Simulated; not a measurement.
# KH2O2 at 6 levels of theory: results, times and hardware

KH2O2 (SMILES OO.[K+]) has 5 atoms, and is taken here with a charge of +1 and with spin multiplicity 1. A run at the CCSD(T)/def2-TZVPPD level (150 basis functions) finished in 16 s, on 2 threads of an Arm Neoverse V2.

Neighbour distances: O–O 1.42 Å, O–H 0.97 Å. No bond of normal length joins K and H2O2, which come within 3.39 Å. Single points, computed with an electronic-structure code. Settings: def2-TZVPPD (150 functions). Each run used 2 threads of an Arm Neoverse V2.

| Method | Energy (hartree) | Correlation energy (hartree) | HOMO–LUMO gap (eV) | Wall time | Notes |
| --- | --- | --- | --- | --- | --- |
| PBE-D4 | −751.02197 | – | – | 1.4 s |  |
| r²SCAN-D4 | −751.28202 | – | – | 2.6 s |  |
| B3LYP-D4 | −751.40974 | – | – | 1.9 s |  |
| PBE0-D4 | −751.06264 | – | 7.88 | 1.6 s |  |
| ωB97M-V | −751.32017 | – | – | 6.5 s |  |
| CCSD(T) | −750.56171 | −0.68742 | – | 16 s | 7 frozen orbitals |

On like hardware and at like settings, r²SCAN-D4 took about 1.8 times as long as PBE-D4, ωB97M-V about 4.7 times and CCSD(T) about 11 times.

The CCSD(T) run was launched with `dft run in.yaml --threads 2 --pin off --events-out ev --progress --plain --max-ram 5222MiB`.

Times are wall-clock times, each measured once on a shared host, where other jobs can slow it. The times of the program are those of a development build of December 2026. Unless noted, its times include a search for a lower state from other starts. Results belong to these settings; their convergence is not shown here.
